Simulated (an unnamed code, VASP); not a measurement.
# CrAlGe at 2 levels of theory: results, times and hardware

The system is a crystal of composition CrAlGe. A relaxation of cell and atoms at the r²SCAN level (6 atoms, 5×5×3 k mesh) took 20 min in VASP, with 1 MPI rank on an AMD EPYC (Zen 5).

Starting cell: 6 atoms, space group P4/nmm, edges of 3.932, 3.932 and 5.960 Å, angles of 90°, 15.35 Å³ per atom. Relaxation of cell and atoms, computed with VASP 6.6.1. Settings: plane waves to 550 eV with PAW (Al, Cr_pv, Ge_d); a 5×5×3 k mesh; no spin polarisation. r²SCAN took 20 min with 1 MPI rank on an AMD EPYC (Zen 5). Result: relaxed volume 14.80 Å³/atom, no gap.

The time of r²SCAN includes a first relaxation with PBE, which took 4.3 min.

Starting cell: 6 atoms, space group P4/nmm, edges of 3.869, 3.869 and 5.928 Å, angles of 90°, 14.79 Å³ per atom. Relaxation of cell and atoms, run with the unnamed code. Further output: populations and fields on a grid. Settings: plane waves to 420 eV with PAW; a 10×10×6 k mesh; spin-polarised; PBEsol. Result: relaxed volume 14.82 Å³/atom, no gap, net moment 2.84 μB.

Each step of the r²SCAN run was launched with `mpirun -np 1 vasp_std > vasp.out`.

Times are wall-clock times, each measured once on a host shared with other jobs, which makes it rough. Results belong to these settings; their convergence is not shown here.
